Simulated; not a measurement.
# Cu4O: results and run times by method

Cu4O has 5 atoms, and is taken here as neutral and with spin multiplicity 1. A run at the CCSD(T)/def2-SVP level (138 basis functions) took 22 s, on 4 threads of an Arm Neoverse V2, building on an earlier run. Every run below took under a minute.

Neighbour distances: Cu–Cu 2.32 to 2.50 Å, Cu–O 1.82 to 1.97 Å. Single points, computed with an electronic-structure code. Settings: no search from other starts. Each one ran with 4 threads of an Arm Neoverse V2.

| Method | Basis | Energy (hartree) | Correlation energy (hartree) | HOMO–LUMO gap (eV) | Dipole (D) | Wall time | Notes |
| --- | --- | --- | --- | --- | --- | --- | --- |
| BLYP-D4 | def2-TZVP (211 functions) | −6637.81626 | – | 0.77 | – | 3.3 s | started from an earlier run |
| PBE-D4 | def2-TZVP (211 functions) | −6636.37864 | – | 0.82 | – | 3.1 s | started from an earlier run |
| r²SCAN-D4 | def2-TZVP (211 functions) | −6637.31748 | – | 1.04 | 2.87 | 9.0 s | started from an earlier run; also forces |
| HF | 6-31G (117 functions) | −6629.32304 | – | 6.19 | – | 1.5 s |  |
| B3LYP-D4 | def2-TZVP (211 functions) | −6637.59470 | – | 2.21 | – | 6.5 s | started from an earlier run |
| PBE0-D4 | def2-TZVP (211 functions) | −6636.32750 | – | 2.63 | – | 7.5 s | started from an earlier run |
| MP2 | def2-TZVP (211 functions) | −6632.61638 | −2.03322 | – | – | 8.5 s | 37 frozen orbitals; started from an earlier run |
| RPA@PBE | def2-TZVP (211 functions) | −6632.90896 | −2.55405 | – | – | 9.5 s | 37 frozen orbitals; started from an earlier run |
| CCSD(T) | def2-SVP (138 functions) | −6630.98651 | −1.41309 | – | – | 22 s | 37 frozen orbitals; started from an earlier run |

No ratio to PBE-D4/def2-TZVP is drawn for the higher levels, because of different settings or a start from an earlier run.

The CCSD(T)/def2-SVP run was launched with `dft run in.yaml --threads 4 --pin off --events-out ev --progress --plain --max-ram 4787MiB`.

Times are wall-clock times, each measured once on a shared host, where other jobs can slow it. The program was a development build of December 2026, and later builds may differ in speed. Results belong to these settings; their convergence is not shown here.
